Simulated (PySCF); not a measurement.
# The cost of calculations on BSiPH5Cl

BSiPH5Cl (SMILES BP[SiH2]Cl) has 9 atoms, and is taken here as neutral and with spin multiplicity 1. An NMR calculation at the PBE0/pcSseg-2 level (235 basis functions) needed 25 s in PySCF, on 1 thread of an Intel Xeon Platinum 8259CL (Cascade Lake). Every run below took under a minute.

Neighbour distances include: Si–Cl 2.01 Å, Si–P 2.23 Å, B–P 1.82 Å, P–H 1.38 Å. NMR calculations, run with PySCF 2.14.0 (with in-house routines). Settings: density fitting.
- LC-ωPBE (def2-TZVPP, 227 functions; also field gradients): 23 s on 1 thread of an Intel Xeon 6975P-C (Granite Rapids); mean H shielding 25.35 ppm, HOMO–LUMO gap 10.43 eV
- PBE0 (pcSseg-2, 235 functions): 25 s on 1 thread of an Intel Xeon Platinum 8259CL (Cascade Lake); mean H shielding 25.29 ppm, HOMO–LUMO gap 5.71 eV

No ratio is drawn from the two times, since the runs differ in hardware and settings.

Times are wall-clock times, each measured once on a shared host, where other jobs can slow it. Results belong to these settings; their convergence is not shown here.
